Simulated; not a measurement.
The cost of calculations on In3Al2Sb5

The system is a crystal of composition In3Al2Sb5. A run at the r²SCAN level (10 atoms, 12×12×12 k mesh) finished in 17 min, on 4 threads of an Intel Xeon Platinum 8488C (Sapphire Rapids).

Cell: 10 atoms, space group R3m, edges of 18.877 Å, angles of 13.9°, 33.84 Å³ per atom. Single points with forces and stress, computed with an electronic-structure code. Settings: no spin polarisation. Hardware for each run: 4 threads of an Intel Xeon Platinum 8488C (Sapphire Rapids).

Method  Basis        k mesh    Gap (eV)  Pressure (GPa)  Largest force (eV/Å)  Wall time  Notes
PBE     PAW, 420 eV  6×6×6     none      0.0             0.007                 17 s
r²SCAN  PAW, 500 eV  12×12×12  0.45      −1.4            0.053                 17 min     also bands on a path, DOS, Bader charges, populations and fields on a grid

No cost ratio is given, since the runs differ in settings.

The r²SCAN run was launched with:
    dft run input.yaml --threads 4 --pin off --max-ram 8192MiB --backend cpu --events-out ev --progress --plain --runs-dir out

Times are wall-clock times, each measured once on a shared host, where other jobs can slow it. The program was a development build of December 2026, and later builds may differ in speed. Gaps are read on the k mesh, which can miss the band edges. Results belong to these settings; their convergence is not shown here.
